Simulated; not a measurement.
# SiPH2 at 13 levels of theory: results, times and hardware

SiPH2 has 4 atoms, and is taken here as neutral and with spin multiplicity 2. A run at the CCSD(T)/def2-QZVPP level (200 basis functions) needed 5.0 min, on 4 threads of an Intel Xeon Platinum 8259CL (Cascade Lake). Every run below took under ten minutes.

Neighbour distances: Si–P 2.27 Å, P–H 1.43 Å, Si–H 1.50 Å. Single points, run with an electronic-structure code.

| Method | Basis | Energy (hartree) | Correlation energy (hartree) | Dipole (D) | Wall time | Hardware | Notes |
| --- | --- | --- | --- | --- | --- | --- | --- |
| BLYP | cc-pVDZ (46 functions) | −631.94313 | – | – | 2.9 s | 1 thread, Arm Neoverse V1 | unrestricted |
| PBE | cc-pVDZ (46 functions) | −631.63742 | – | – | 3.6 s | 1 thread, Arm Neoverse V1 | unrestricted |
| r²SCAN | cc-pVDZ (46 functions) | −631.89087 | – | 1.01 | 6.0 s | 1 thread, Arm Neoverse V1 | unrestricted; also forces |
| HF | cc-pVDZ (46 functions) | −630.75839 | – | – | 1.6 s | 1 thread, Arm Neoverse V1 | unrestricted |
| B3LYP | cc-pVDZ (46 functions) | −631.98583 | – | – | 2.9 s | 1 thread, Arm Neoverse V1 | unrestricted |
| ωB97M-V | cc-pVDZ (46 functions) | −631.89538 | – | 1.12 | 15 s | 1 thread, Arm Neoverse V1 | unrestricted; also forces |
| ωB97X-V | cc-pVDZ (46 functions) | −631.83496 | – | – | 14 s | 1 thread, Arm Neoverse V1 | unrestricted |
| B2PLYP | cc-pVDZ (46 functions) | −631.68096 | – | – | 2.6 s | 1 thread, Arm Neoverse V1 | 10 frozen orbitals; unrestricted |
| MP2 | 6-31G* (42 functions) | −630.86108 | −0.14327 | – | 1.7 s | 1 thread, Arm Neoverse V1 | 10 frozen orbitals; unrestricted |
| RPA@PBE | cc-pVDZ (46 functions) | −631.09765 | −0.37448 | – | 5.5 s | 1 thread, Arm Neoverse V1 | 10 frozen orbitals; unrestricted |
| SC-NEVPT2(3,5) | cc-pVDZ (46 functions) | −630.93785 | – | – | 1.8 s | 1 thread, Arm Neoverse V1 | frozen core; restricted open-shell |
| CCSD(T) | def2-TZVPP (112 functions) | −631.05080 | −0.27608 | – | 20 s | 1 × NVIDIA H100 + 2 threads, AMD EPYC 7R13 (Zen 3) | 10 frozen orbitals; unrestricted |
| CCSD(T) | def2-QZVPP (200 functions) | −631.08494 | −0.29184 | – | 5.0 min | 4 threads, Intel Xeon Platinum 8259CL (Cascade Lake) | 10 frozen orbitals; unrestricted |
| CCSDT(Q) | cc-pVDZ (46 functions) | −630.98456 | −0.22617 | – | 65 s | 1 thread, Arm Neoverse V1 | 10 frozen orbitals; unrestricted |

No ratio to PBE/cc-pVDZ is drawn for the higher levels, because of different hardware or settings or searches for a lower state. ⟨S²⟩ of the unrestricted determinant reaches 1.32, against 0.75 for a pure spin state. The T1 diagnostic reaches 0.094, so coupled cluster is less dependable here than usual.

The CCSD(T)/def2-QZVPP run was launched with `dft run in.yaml --threads 4 --pin off --events-out ev --progress --plain --max-ram 9574MiB`.

Times are wall-clock times, each measured once on a shared host, where other jobs can slow it. Other jobs may have used the GPU too. The times of the program are those of a development build of December 2026. Unless noted, its times include a search for a lower state from other starts. The results hold for the settings shown, and need not be converged.
